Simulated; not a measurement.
# Timings for NaAu: PBE, PBE0 and more

NaAu (SMILES [Na][Au-]) has 2 atoms, and is taken here with a charge of −1 and with spin multiplicity 2. A run at the PBE0-D4/def2-SVPD level (53 basis functions) finished in 1.8 s, on 4 threads of an Arm Neoverse V2. Every run below took under ten seconds.

Neighbour distances: Na–Au 2.79 Å. Single points, computed with an electronic-structure code. Settings: unrestricted; core potential. Each run used 4 threads of an Arm Neoverse V2.

| Method | Basis | Energy (hartree) | Wall time | Notes |
| --- | --- | --- | --- | --- |
| LDA | def2-TZVPPD | −297.06052 | 1.4 s |  |
| PBE-D4 | def2-TZVPPD | −298.02791 | 2.9 s |  |
| r²SCAN-D4 | def2-TZVPPD | −298.12289 | 7.1 s |  |
| B3LYP-D4 | def2-TZVPPD | −298.16779 | 4.9 s |  |
| PBE0-D4 | def2-SVPD (53 functions) | −297.92220 | 1.8 s |  |
| ωB97M-V | def2-TZVPPD | −297.97444 | 4.0 s |  |
| B2PLYP | def2-TZVPPD | −297.89014 | 1.8 s | 1 frozen orbital |

No ratio to PBE-D4/def2-TZVPPD is drawn for the higher levels, because of different settings or searches for a lower state.

The PBE0-D4/def2-SVPD run was launched with `dft run input.yaml --threads 4 --pin off --max-ram 10240MiB --backend cpu --events-out ev --progress --plain --runs-dir out`.

Times are wall-clock times, each measured once on a host shared with other jobs, which makes it rough. The program was a development build of December 2026, and later builds may differ in speed. Unless noted, its times include a search for a lower state from other starts. The results hold for the settings shown, and need not be converged.
